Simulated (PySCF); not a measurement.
# Timings for C6H11B: B97-D and PBE0

C6H11B (SMILES CC=C=CB(C)C) has 18 atoms, and is taken here as neutral and with spin multiplicity 1. An NMR calculation at the PBE0/pcSseg-1 level (174 basis functions) took 22 s in PySCF, on 1 thread of an Intel Xeon Platinum 8488C (Sapphire Rapids). Every run below took under a minute.

Neighbour distances: C–C 1.30 to 1.50 Å, B–C 1.55 to 1.58 Å, C–H 1.08 to 1.09 Å. NMR calculations, computed with PySCF 2.14.0 (with in-house routines). Settings: pcSseg-1 (174 functions); density fitting. Each one ran with 1 thread of an Intel Xeon Platinum 8488C (Sapphire Rapids).

| Method | Mean C shielding (ppm) | Mean H shielding (ppm) | HOMO–LUMO gap (eV) | Wall time | Notes |
| --- | --- | --- | --- | --- | --- |
| B97-D | 109.0 | 29.87 | 3.97 | 19 s |  |
| PBE0 | 111.1 | 29.72 | 5.96 | 22 s | also field gradients |

No cost ratio is given, since the runs differ in settings.

Times are wall-clock times, each measured once on a host shared with other jobs, which makes it rough. Results belong to these settings; their convergence is not shown here.
